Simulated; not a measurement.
The cost of calculations on C2H4FNaZn

C2H4FNaZn has 9 atoms, and is taken here as neutral and with spin multiplicity 1. A run at the r²SCAN-D4/def2-SVP level (108 basis functions) needed 2.4 s, on 2 threads of an Intel Xeon at 2.7 GHz. Every run below took under ten seconds.

Neighbour distances include: Na–Zn 2.57 Å, Na–F 1.82 Å, Na–C 2.65 to 2.66 Å, C–C 1.32 Å. Single points, run with an electronic-structure code. Each run used 2 threads of an Intel Xeon at 2.7 GHz.

Method     Basis                     Energy (hartree)  Wall time  Notes
r²SCAN-D4  def2-SVP (108 functions)  −2119.56650       2.4 s      no search from other starts
HF         STO-3G (46 functions)     −2092.21169       2.6 s

No cost ratio is given, since the runs differ in settings.

The r²SCAN-D4/def2-SVP run was launched with:
    dft run input.yaml --threads 2 --pin off --max-ram 4350MiB --events-out events.jsonl --progress --plain --runs-dir runs

Each time is the wall time of a single run on a shared host, where other jobs can slow it. The program was a development build of December 2026, and later builds may differ in speed. Unless noted, its times include a search for a lower state from other starts. Results belong to these settings; their convergence is not shown here.
